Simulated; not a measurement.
# C2H3ClN: results and run times by method

C2H3ClN (SMILES CC#N.[Cl-]) has 7 atoms, and is taken here with a charge of −1 and with spin multiplicity 1. A run at the CCSD(T)/def2-TZVPPD level (213 basis functions) needed 19 s, on 4 threads of an Arm Neoverse V2.

Neighbour distances: C–N 1.15 Å, C–C 1.44 Å, C–H 1.09 to 1.11 Å. No bond of normal length joins Cl and C2H3N, which come within 2.26 Å. Single points, run with an electronic-structure code. Each one ran with 4 threads of an Arm Neoverse V2.

| Method | Basis | Energy (hartree) | Correlation energy (hartree) | Wall time | Notes |
| --- | --- | --- | --- | --- | --- |
| PBE-D4 | def2-TZVPPD (213 functions) | −592.75810 | – | 1.3 s |  |
| revPBE-D4 | def2-TZVPPD (213 functions) | −593.00458 | – | 1.2 s |  |
| B97M-V | def2-TZVPPD (213 functions) | −592.98370 | – | 5.5 s |  |
| r²SCAN-D4 | def2-TZVPPD (213 functions) | −593.00012 | – | 2.9 s |  |
| HF | STO-3G (27 functions) | −584.77365 | – | 0.10 s |  |
| B3LYP-D4 | def2-TZVPPD (213 functions) | −593.14217 | – | 2.2 s |  |
| HSE06-D4 | def2-TZVPPD (213 functions) | −592.78324 | – | 2.0 s |  |
| ωB97M-V | def2-TZVPPD (213 functions) | −593.03544 | – | 6.0 s |  |
| B2PLYP | def2-TZVPPD (213 functions) | −592.87464 | – | 3.5 s | 8 frozen orbitals |
| MP2 | def2-QZVPPD (367 functions) | −592.35433 | −0.77674 | 12 s | 8 frozen orbitals |
| CCSD(T) | def2-TZVPPD (213 functions) | −592.34876 | −0.78847 | 19 s | 8 frozen orbitals |

With matching settings and hardware, ωB97M-V/def2-TZVPPD took about 4.6 times as long as PBE-D4/def2-TZVPPD, B2PLYP/def2-TZVPPD about 2.7 times and CCSD(T)/def2-TZVPPD about 14 times. No ratio to PBE-D4/def2-TZVPPD is drawn for MP2/def2-QZVPPD, since the runs differ in settings.

The CCSD(T)/def2-TZVPPD run was launched with `dft run in.yaml --threads 4 --pin off --events-out ev --progress --plain --max-ram 9574MiB`.

Times are wall-clock times, each measured once on a shared host, where other jobs can slow it. The times of the program are those of a development build of December 2026. Unless noted, its times include a search for a lower state from other starts. Results belong to these settings; their convergence is not shown here.
